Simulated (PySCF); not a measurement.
# Timings for C7H10S: CAM-B3LYP and PBE0

C7H10S (SMILES C=CCC(=C)C(C)=S) has 18 atoms, and is taken here as neutral and with spin multiplicity 1. An NMR calculation at the PBE0/pcSseg-1 level (193 basis functions) needed 42 s in PySCF, on 1 thread of an Arm Neoverse V1.

Neighbour distances: C–S 1.64 Å, C–C 1.32 to 1.51 Å, C–H 1.08 to 1.09 Å. NMR calculations with field gradients, run with PySCF 2.14.0 (with in-house routines). Settings: pcSseg-1 (193 functions); density fitting. Hardware for each run: 1 thread of an Arm Neoverse V1.

| Method | Mean C shielding (ppm) | Mean H shielding (ppm) | HOMO–LUMO gap (eV) | Wall time | Notes |
| --- | --- | --- | --- | --- | --- |
| CAM-B3LYP | 52.0 | 27.24 | 6.12 | 47 s |  |
| PBE0 | 57.0 | 27.11 | 3.67 | 42 s | also a triplet excitation and fields on a grid |

No cost ratio is given, since the runs differ in settings.

Times are wall-clock times, each measured once on a shared host, where other jobs can slow it. The results hold for the settings shown, and need not be converged.
